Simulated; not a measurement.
# How long does CCSD(T) take for C4H6BNO2?

C4H6BNO2 (SMILES Bc1coc(OC)n1) has 14 atoms, and is taken here as neutral and with spin multiplicity 1. A run at the CCSD(T)/def2-SVP level (142 basis functions) needed 65 s, on 2 threads of an Arm Neoverse V2. Every run below took under five minutes.

Neighbour distances include: C–O 1.32 to 1.43 Å, C–N 1.29 to 1.41 Å, C–C 1.38 Å, B–C 1.53 Å. Single points, run with an electronic-structure code. Each run used 2 threads of an Arm Neoverse V2.

| Method | Basis | Energy (hartree) | Correlation energy (hartree) | Wall time | Notes |
| --- | --- | --- | --- | --- | --- |
| MP2 | def2-TZVPP (332 functions) | −385.32851 | −1.39094 | 20 s | 8 frozen orbitals |
| CCSD(T) | def2-SVP (142 functions) | −384.70610 | −1.21352 | 65 s | 8 frozen orbitals |

No ratio is drawn from the two times, since the runs differ in settings.

Another geometry was used too. Neighbour distances include: C–O 1.32 to 1.42 Å, C–N 1.28 to 1.39 Å, C–C 1.37 Å, B–C 1.53 Å. Single point, computed with an electronic-structure code. Settings: def2-SVP (142 functions); no search from other starts. r²SCAN-D4 took 3.3 s on 2 threads of an Arm Neoverse V2. Result: energy −385.53651 hartree, HOMO–LUMO gap 3.52 eV.

The CCSD(T)/def2-SVP run was launched with `dft run input.yaml --threads 2 --pin off --max-ram 5220MiB --events-out events.jsonl --progress --plain --runs-dir runs`.

Times are wall-clock times, each measured once on a shared host, where other jobs can slow it. The program was a development build of December 2026, and later builds may differ in speed. Unless noted, its times include a search for a lower state from other starts. The results hold for the settings shown, and need not be converged.
